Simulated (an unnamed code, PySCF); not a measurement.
# Timings for C2H10GeN2: r²SCAN, CCSD(T) and more

C2H10GeN2 (SMILES C[N](C)[GeH2][NH2]) has 15 atoms, and is taken here as neutral and with spin multiplicity 1. A run at the CCSD(T)/def2-SVP level (138 basis functions) finished in 29 s in the unnamed code, on 4 threads of an Arm Neoverse V1.

Neighbour distances include: Ge–N 1.84 to 1.85 Å, C–N 1.45 Å, Ge–H 1.54 to 1.55 Å, N–H 1.02 Å. Single points, computed with the unnamed code. Each one ran with 4 threads of an Arm Neoverse V1.
- MP2 (def2-TZVPP, 312 functions; 13 frozen orbitals): 7.8 s; energy −2266.95120 hartree, correlation energy −1.04824 hartree
- CCSD(T) (def2-SVP, 138 functions; 13 frozen orbitals): 29 s; energy −2266.36750 hartree, correlation energy −0.94769 hartree

No cost ratio is given, since the runs differ in settings.

Another geometry was used too. Neighbour distances include: Ge–N 1.81 to 1.82 Å, C–N 1.45 Å, Ge–H 1.51 to 1.52 Å, N–H 1.01 Å. TDDFT calculation with polarisability, run with PySCF 2.14.0 (with in-house routines). Settings: def2-SVPD (198 functions); density fitting; PBE0 (6 singlets and 2 triplets). Result: lowest singlet excitation 5.57 eV, HOMO–LUMO gap 6.60 eV.

Another geometry was used too. Neighbour distances include: Ge–N 1.82 to 1.83 Å, C–N 1.44 Å, Ge–H 1.50 to 1.51 Å, N–H 1.01 Å. Single point, computed with the unnamed code. Settings: def2-SVP (138 functions); no search from other starts. r²SCAN-D4 took 2.1 s on 4 threads of an Arm Neoverse V1. Result: energy −2268.21117 hartree.

The CCSD(T)/def2-SVP run was launched with `dft run input.yaml --threads 4 --pin off --max-ram 7830MiB --events-out events.jsonl --progress --plain --runs-dir runs`.

Each time is the wall time of a single run on a host shared with other jobs, which makes it rough. The unnamed code was a development build of December 2026, and later builds may differ in speed. Unless noted, its times include a search for a lower state from other starts. The results hold for the settings shown, and need not be converged.
